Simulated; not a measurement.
# Timings for C4H7N3: r²SCAN, CCSD(T) and more

C4H7N3 (SMILES Cc1n[nH]cc1N) has 14 atoms, and is taken here as neutral and with spin multiplicity 1. A run at the CCSD(T)/def2-SVP level (133 basis functions) needed 42 s, on 2 threads of an Arm Neoverse V2. Every run below took under a minute.

Neighbour distances include: N–N 1.34 Å, C–N 1.35 to 1.40 Å, C–C 1.40 to 1.50 Å, N–H 1.02 Å. Single points, run with an electronic-structure code. Hardware for each run: 2 threads of an Arm Neoverse V2.
- MP2 (def2-TZVPP, 315 functions; 7 frozen orbitals): 14 s; energy −320.25134 hartree, correlation energy −1.27515 hartree
- CCSD(T) (def2-SVP, 133 functions; 7 frozen orbitals): 42 s; energy −319.74053 hartree, correlation energy −1.12327 hartree

No ratio is drawn from the two times, since the runs differ in settings.

Another geometry was used too. Neighbour distances include: N–N 1.33 Å, C–N 1.32 to 1.39 Å, C–C 1.38 to 1.49 Å, N–H 1.01 Å. Single point, computed with an electronic-structure code. Settings: def2-SVP (133 functions); no search from other starts. r²SCAN-D4 took 3.0 s on 2 threads of an Arm Neoverse V2. Result: energy −320.45821 hartree, HOMO–LUMO gap 4.83 eV.

The CCSD(T)/def2-SVP run was launched with `dft run input.yaml --threads 2 --pin off --max-ram 5220MiB --events-out events.jsonl --progress --plain --runs-dir runs`.

Each time is the wall time of a single run on a host shared with other jobs, which makes it rough. The program was a development build of December 2026, and later builds may differ in speed. Unless noted, its times include a search for a lower state from other starts. Results belong to these settings; their convergence is not shown here.
